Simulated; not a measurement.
# ZrH2F4: results and run times by method

ZrH2F4 has 7 atoms, and is taken here as neutral and with spin multiplicity 1. A geometry optimisation at the r²SCANh-D4/def2-SVP level (97 basis functions) finished in 46 s, on 4 threads of an Arm Neoverse V1.

Neighbour distances at the start: Zr–F 1.89 Å, Zr–H 1.86 Å, F–H 0.93 Å. No bond of normal length joins ZrHF3 and HF, which come within 1.86 Å. Geometry optimisation, run with an electronic-structure code. Settings: def2-SVP (97 functions); core potential. r²SCANh-D4 took 46 s on 4 threads of an Arm Neoverse V1. Result: energy −447.44712 hartree, dipole 1.13 D.

Neighbour distances at the start: Zr–F 1.90 Å, Zr–H 1.86 Å, F–H 0.93 Å. No bond of normal length joins ZrHF3 and HF, which come within 1.86 Å. Geometry optimisation, run with an electronic-structure code. Settings: def2-SVP (97 functions); core potential. PBE took 16 s on 2 threads of an Intel Xeon 6975P-C (Granite Rapids). Result: energy −447.26689 hartree, dipole 0.88 D.

The r²SCANh-D4 run was launched with `dft run input.yaml --threads 4 --pin off --max-ram 5120MiB --backend cpu --events-out ev --progress --plain --runs-dir out`.

Times are wall-clock times, each measured once on a host shared with other jobs, which makes it rough. The program was a development build of December 2026, and later builds may differ in speed. Unless noted, its times include a search for a lower state from other starts. Results belong to these settings; their convergence is not shown here.
